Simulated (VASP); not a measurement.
# YHg: results and run times by method

The system is a crystal of composition YHg. A relaxation of cell and atoms at the r²SCAN level (2 atoms, 7×7×7 k mesh) needed 2.9 min in VASP, with 1 MPI rank on an AMD EPYC 9R45 (Zen 5).

Starting cell: 2 atoms, space group Pm-3m, edges of 3.679 Å, angles of 90°, 24.91 Å³ per atom. Relaxations of cell and atoms, run with VASP 6.6.1. Settings: no spin polarisation.

| Method | Basis | k mesh | Relaxed volume (Å³/atom) | Gap (eV) | Wall time | Hardware |
| --- | --- | --- | --- | --- | --- | --- |
| PBE | PAW (Hg, Y_sv), 600 eV | 7×7×7 | 25.87 | none | 30 s | 1 MPI rank, AMD EPYC 9R45 (Zen 5) |
| PW91 | PAW (Hg, Y_sv), 600 eV | 7×7×7 | 25.85 | none | 32 s | 1 MPI rank, AMD EPYC 9R45 (Zen 5) |
| SCAN | PAW (Hg, Y_sv), 600 eV | 7×7×7 | 24.72 | none | 4.1 min | 1 MPI rank, AMD EPYC 9R45 (Zen 5) |
| r²SCAN | PAW (Hg, Y_sv), 600 eV | 7×7×7 | 25.41 | none | 2.9 min | 1 MPI rank, AMD EPYC 9R45 (Zen 5) |
| r²SCAN | PAW (Hg, Y_sv), 550 eV | 14×14×14 | 25.43 | none | 25 min | 1 MPI rank, AMD EPYC (Zen 5) |

No ratio to PBE is drawn for SCAN, r²SCAN (7×7×7 mesh) or r²SCAN (14×14×14 mesh), because of different hardware or settings or possibly different numbers of steps. The cell relaxes to 25.41 Å³ per atom with r²SCAN (7×7×7 mesh), against 25.87 with PBE. The time of r²SCAN (14×14×14 mesh) includes a first relaxation with PBE, which took 2.0 min.

The r²SCAN (7×7×7 mesh) run was launched with `mpirun -np 1 vasp_std > vasp.out`.

Each time is the wall time of a single run on a host shared with other jobs, which makes it rough. The results hold for the settings shown, and need not be converged.
